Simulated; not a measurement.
# The cost of calculations on CH2Al2ClF

CH2Al2ClF has 7 atoms, and is taken here as neutral and with spin multiplicity 1. A run at the r²SCAN-D4/def2-SVP level (92 basis functions) needed 5.7 s, on 1 thread of an Intel Xeon at 2.5 GHz (Skylake/Cascade Lake). Every run below took under ten seconds.

Neighbour distances: Al–Cl 2.04 Å, Al–Al 2.68 Å, Al–F 1.67 Å, Al–C 1.88 to 1.89 Å. No bond of normal length joins CAl2ClF, H and H, which come within 0.82 Å. Single points, computed with an electronic-structure code. Each one ran with 1 thread of an Intel Xeon at 2.5 GHz (Skylake/Cascade Lake).

| Method | Basis | Energy (hartree) | Wall time | Notes |
| --- | --- | --- | --- | --- |
| r²SCAN-D4 | def2-SVP (92 functions) | −1083.64386 | 5.7 s | no search from other starts |
| HF | STO-3G (39 functions) | −1069.04492 | 0.83 s |  |

No cost ratio is given, since the runs differ in settings.

The r²SCAN-D4/def2-SVP run was launched with `dft run input.yaml --threads 1 --pin off --max-ram 2610MiB --events-out events.jsonl --progress --plain --runs-dir runs`.

Each time is the wall time of a single run on a host shared with other jobs, which makes it rough. The program was a development build of December 2026, and later builds may differ in speed. Unless noted, its times include a search for a lower state from other starts. Results belong to these settings; their convergence is not shown here.
